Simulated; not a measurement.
# The cost of calculations on C6H9BO

C6H9BO (SMILES CB1C=C(C)C(=O)C1) has 17 atoms, and is taken here as neutral and with spin multiplicity 1. A run at the CCSD(T)/def2-SVP level (157 basis functions) took 47 s, on 4 threads of an Arm Neoverse V1.

Neighbour distances: C–O 1.22 Å, C–C 1.37 to 1.53 Å, B–C 1.56 to 1.59 Å, C–H 1.10 to 1.12 Å. Single points, run with an electronic-structure code. Each one ran with 4 threads of an Arm Neoverse V1.

| Method | Basis | Energy (hartree) | Correlation energy (hartree) | Wall time | Notes |
| --- | --- | --- | --- | --- | --- |
| MP2 | def2-TZVPP (374 functions) | −333.42932 | −1.30133 | 13 s | 8 frozen orbitals |
| CCSD(T) | def2-SVP (157 functions) | −332.93229 | −1.17284 | 47 s | 8 frozen orbitals |

No cost ratio is given, since the runs differ in settings.

Another geometry was used too. Neighbour distances: C–O 1.21 Å, C–C 1.35 to 1.52 Å, B–C 1.55 to 1.59 Å, C–H 1.08 to 1.09 Å. Single point, computed with an electronic-structure code. Settings: def2-SVP (157 functions); no search from other starts. r²SCAN-D4 took 2.0 s on 4 threads of an Arm Neoverse V1. Result: energy −333.69386 hartree.

The CCSD(T)/def2-SVP run was launched with `dft run input.yaml --threads 4 --pin off --max-ram 7830MiB --events-out events.jsonl --progress --plain --runs-dir runs`.

Each time is the wall time of a single run on a host shared with other jobs, which makes it rough. The program was a development build of December 2026, and later builds may differ in speed. Unless noted, its times include a search for a lower state from other starts. The results hold for the settings shown, and need not be converged.
